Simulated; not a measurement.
The cost of calculations on Na20

Na20 has 20 atoms, and is taken here with a charge of +1 and with spin multiplicity 2. A run at the RPA@PBE/def2-SVP level (300 basis functions) needed 7.5 s, on one NVIDIA H100 GPU and 2 threads of an AMD EPYC 7R13 (Zen 3), building on an earlier run.

Neighbour distances: Na–Na 3.56 to 3.95 Å. Single points, run with an electronic-structure code. Settings: unrestricted; no search from other starts. Each run used one NVIDIA H100 GPU and 2 threads of an AMD EPYC 7R13 (Zen 3).

Method   Basis                      Energy (hartree)  Correlation energy (hartree)  Wall time  Notes
PBE      def2-SVP (300 functions)   −3242.45796       –                             7.5 s      started from an earlier run
r²SCAN   def2-TZVP (640 functions)  −3245.28784       –                             28 s       density fitting; started from an earlier run
HF       STO-3G (180 functions)     −3193.78292       –                             2.4 s
PBE0     def2-SVP (300 functions)   −3242.73259       –                             9.5 s      started from an earlier run
MP2      def2-SVP (300 functions)   −3236.15411       −0.26168                      9.5 s      20 frozen orbitals; started from an earlier run
RPA@PBE  def2-SVP (300 functions)   −3236.51220       −0.71156                      7.5 s      20 frozen orbitals; started from an earlier run

No ratio to PBE/def2-SVP is drawn for the higher levels, because of different settings or a start from an earlier run. ⟨S²⟩ of the unrestricted determinant reaches 8.52, against 0.75 for a pure spin state.

The RPA@PBE/def2-SVP run was launched with:
    dft run in.yaml --threads 2 --pin off --events-out ev --progress --plain --max-ram 22528MiB --backend cuda --devices 0, --max-vram 18GiB

Each time is the wall time of a single run on a host shared with other jobs, which makes it rough. Other jobs may have used the GPU too. The times of the program are those of a development build of December 2026. The results hold for the settings shown, and need not be converged.
